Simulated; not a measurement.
# Timings for In3AlSb4: PBE, HSE06 and more

The system is a crystal of composition In3AlSb4. A run at the HSE06 level (8 atoms, 4×2×2 k mesh) took 3.2 min, on 4 threads of an Arm Neoverse V1. Every run below took under five minutes.

Cell: 8 atoms, space group Amm2, edges of 4.568, 7.906 and 7.906 Å, angles of 70.6°, 90° and 90°, 33.66 Å³ per atom. Single points with forces, stress and bands on a path, run with an electronic-structure code. Settings: no spin polarisation. Each one ran with 4 threads of an Arm Neoverse V1.

| Method | Basis | k mesh | Gap (eV) | Pressure (GPa) | Largest force (eV/Å) | Wall time | Notes |
| --- | --- | --- | --- | --- | --- | --- | --- |
| PBE | PAW, 420 eV | 6×4×4 | none | 1.4 | 0.054 | 37 s |  |
| r²SCAN | PAW, 500 eV | 6×4×4 | 0.44 | 0.0 | 0.000 | 31 s |  |
| HSE06 | PAW, 420 eV | 4×2×2 | 0.70 | −0.2 | 0.051 | 3.2 min | also fields on a grid |

No ratio to PBE is drawn for r²SCAN or HSE06, since the runs differ in settings.

Starting cell: 8 atoms, space group Amm2, edges of 4.620, 7.998 and 7.998 Å, angles of 70.6°, 90° and 90°, 34.85 Å³ per atom. Relaxation of cell and atoms, computed with an electronic-structure code. Further output: fields on a grid. Settings: plane waves to 500 eV with PAW; a 6×4×4 k mesh; no spin polarisation. r²SCAN took 2.5 min on 4 threads of an Arm Neoverse V1. Result: relaxed volume 33.66 Å³/atom, gap 0.44 eV.

The HSE06 run was launched with `dft run input.yaml --threads 4 --pin off --max-ram 6451MiB --backend cpu --events-out ev --progress --plain --runs-dir out`.

Each time is the wall time of a single run on a host shared with other jobs, which makes it rough. The times of the program are those of a development build of December 2026. Gaps are read on the k mesh, which can miss the band edges. The results hold for the settings shown, and need not be converged.
